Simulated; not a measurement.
# W2Te3Se at 2 levels of theory: results, times and hardware

The system is a crystal of composition W2Te3Se. A run at the HSE06 level (6 atoms, 9×9×2 k mesh) took 11 min, on 4 threads of an Intel Xeon at 2.7 GHz.

Cell: 6 atoms, space group P3m1, edges of 3.384, 3.384 and 13.143 Å, angles of 90°, 90° and 120°, 21.72 Å³ per atom. Single points with forces, stress and bands on a path, computed with an electronic-structure code. Settings: plane waves to 420 eV with PAW; no spin polarisation. Each one ran with 4 threads of an Intel Xeon at 2.7 GHz.
- PBEsol-D3(BJ) (12×12×4 mesh; also fields on a grid): 32 s; gap 0.54 eV, pressure 0.0 GPa, largest force 0.001 eV/Å
- HSE06 (9×9×2 mesh): 11 min; gap 0.97 eV, pressure 5.2 GPa, largest force 0.313 eV/Å

No ratio is drawn from the two times, since the runs differ in settings.

The HSE06 run was launched with `dft run input.yaml --threads 4 --pin off --max-ram 6144MiB --backend cpu --events-out ev --progress --plain --runs-dir out`.

Each time is the wall time of a single run on a shared host, where other jobs can slow it. The times of the program are those of a development build of December 2026. Gaps are read on the k mesh, which can miss the band edges. Results belong to these settings; their convergence is not shown here.
